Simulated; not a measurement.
# Timings for AlAsH6SO2: PBE, CCSD(T) and more

AlAsH6SO2 has 11 atoms, and is taken here as neutral and with spin multiplicity 1. A run at the CCSD(T)/def2-TZVPP level (278 basis functions) needed 3.4 min, on 8 threads of an Arm Neoverse V2. Every run below took under five minutes.

Neighbour distances include: Al–As 2.44 Å, Al–S 2.56 Å, Al–O 1.71 Å, As–H 1.52 to 1.53 Å. The geometry need not be a minimum. Single points, computed with an electronic-structure code. Hardware for each run: 8 threads of an Arm Neoverse V2.

| Method | Basis | Energy (hartree) | Correlation energy (hartree) | HOMO–LUMO gap (eV) | Wall time | Notes |
| --- | --- | --- | --- | --- | --- | --- |
| LDA | def2-TZVPP (278 functions) | −3023.96862 | – | – | 1.0 s |  |
| PBE-D4 | def2-TZVPP (278 functions) | −3029.98797 | – | – | 1.6 s |  |
| B97M-V | def2-TZVPP (278 functions) | −3030.16894 | – | – | 7.0 s |  |
| r²SCAN-D4 | def2-TZVPP (278 functions) | −3030.65916 | – | – | 3.3 s |  |
| HF | STO-3G (52 functions) | −2992.72966 | – | – | 0.15 s |  |
| B3LYP-D4 | def2-TZVPP (278 functions) | −3030.89466 | – | – | 2.2 s |  |
| PBE0-D4 | def2-TZVPP (278 functions) | −3030.10969 | – | 6.23 | 2.8 s |  |
| ωB97M-V | def2-TZVPP (278 functions) | −3030.57260 | – | – | 7.0 s |  |
| PBE-QIDH | def2-TZVPP (278 functions) | −3029.59070 | – | – | 4.4 s | 21 frozen orbitals |
| MP2 | def2-QZVPP (523 functions) | −3028.55676 | −1.38134 | – | 17 s | 21 frozen orbitals |
| RPA@PBE | def2-TZVPP (278 functions) | −3028.67793 | −1.64854 | – | 4.2 s | 21 frozen orbitals |
| CCSD(T) | def2-TZVPP (278 functions) | −3028.21774 | −1.11392 | – | 3.4 min | 21 frozen orbitals |

At the same numerical settings on the same kind of machine, PBE-QIDH/def2-TZVPP took about 2.8 times as long as PBE-D4/def2-TZVPP, RPA@PBE/def2-TZVPP about 2.7 times and CCSD(T)/def2-TZVPP about 130 times. No ratio to PBE-D4/def2-TZVPP is drawn for MP2/def2-QZVPP, since the runs differ in settings.

The CCSD(T)/def2-TZVPP run was launched with `dft run in.yaml --threads 8 --pin off --events-out ev --progress --plain --max-ram 19148MiB`.

Each time is the wall time of a single run on a host shared with other jobs, which makes it rough. The program was a development build of December 2026, and later builds may differ in speed. Unless noted, its times include a search for a lower state from other starts. The results hold for the settings shown, and need not be converged.
